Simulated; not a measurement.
What PBEsol and HSE06 cost for CaMg3O4

The system is a periodic cell of composition CaMg3O4. A run at the HSE06 level (64 atoms, 1×1×1 k mesh) finished in 3.2 min, on 7 threads of an Arm Neoverse V2.

Cell: 64 atoms, space group P1, edges of 8.753 Å, angles of 90°, 10.48 Å³ per atom. Single point with forces, populations and analysis of states, computed with an electronic-structure code. Settings: plane waves to 420 eV with PAW; a 1×1×1 k mesh; no spin polarisation. HSE06 took 3.2 min on 7 threads of an Arm Neoverse V2. Result: gap 6.02 eV, largest force 0.151 eV/Å.

Starting cell: 64 atoms, space group P1, edges of 8.705 Å, angles of 90°, 10.31 Å³ per atom. Relaxation of the atoms and part of the cell, run with an electronic-structure code. Further output: populations. Settings: plane waves to 420 eV with PAW; a 1×1×1 shifted k mesh; no spin polarisation; symmetry off. PBEsol took 69 s on 7 threads of an Arm Neoverse V2. Result: relaxed volume 10.48 Å³/atom, gap 5.25 eV.

Each time is the wall time of a single run on a shared host, where other jobs can slow it. The times of the program are those of a development build of December 2026. Gaps are read on the k mesh, which can miss the band edges. The 1×1×1 mesh is coarse, and a denser one would cost more. Results belong to these settings; their convergence is not shown here.
